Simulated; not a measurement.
# How long does r²SCAN take for CH5MoNOS2?

CH5MoNOS2 has 11 atoms, and is taken here as neutral and with spin multiplicity 1. A run at the r²SCAN-D4/def2-SVP level (134 basis functions) took 6.0 s, on 2 threads of an Arm Neoverse V1.

Neighbour distances include: Mo–S 2.22 to 2.26 Å, Mo–N 2.54 Å, Mo–C 2.38 Å, S–O 1.58 Å. Single points, computed with an electronic-structure code. Each one ran with 2 threads of an Arm Neoverse V1.
- r²SCAN-D4 (def2-SVP, 134 functions; no search from other starts; core potential): 6.0 s; energy −1034.87254 hartree, HOMO–LUMO gap 0.22 eV
- HF (STO-3G, 65 functions): 5.1 s; energy −4889.69126 hartree

No ratio is drawn from the two times, since the runs differ in settings.

The r²SCAN-D4/def2-SVP run was launched with `dft run input.yaml --threads 2 --pin off --max-ram 6090MiB --events-out events.jsonl --progress --plain --runs-dir runs`.

Each time is the wall time of a single run on a host shared with other jobs, which makes it rough. The program was a development build of December 2026, and later builds may differ in speed. Unless noted, its times include a search for a lower state from other starts. The results hold for the settings shown, and need not be converged.
